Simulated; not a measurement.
How long does r²SCAN take for BeAlH2I?

BeAlH2I has 5 atoms, and is taken here as neutral and with spin multiplicity 1. A run at the r²SCAN-D4/def2-SVP level (63 basis functions) needed 1.2 s, on 2 threads of an Intel Xeon at 2.7 GHz. Every run below took under ten seconds.

Neighbour distances include: Al–I 2.65 Å, Be–I 2.54 Å, Be–Al 2.20 Å, Al–H 1.58 Å. Single points, computed with an electronic-structure code. Each one ran with 2 threads of an Intel Xeon at 2.7 GHz.

Method     Basis                    Energy (hartree)  Wall time  Notes
r²SCAN-D4  def2-SVP (63 functions)  −556.06650        1.2 s      no search from other starts; core potential
HF         STO-3G (43 functions)    −7105.35552       0.41 s

No ratio is drawn from the two times, since the runs differ in settings.

The r²SCAN-D4/def2-SVP run was launched with:
    dft run input.yaml --threads 2 --pin off --max-ram 4350MiB --events-out events.jsonl --progress --plain --runs-dir runs

Times are wall-clock times, each measured once on a host shared with other jobs, which makes it rough. The times of the program are those of a development build of December 2026. Unless noted, its times include a search for a lower state from other starts. The results hold for the settings shown, and need not be converged.
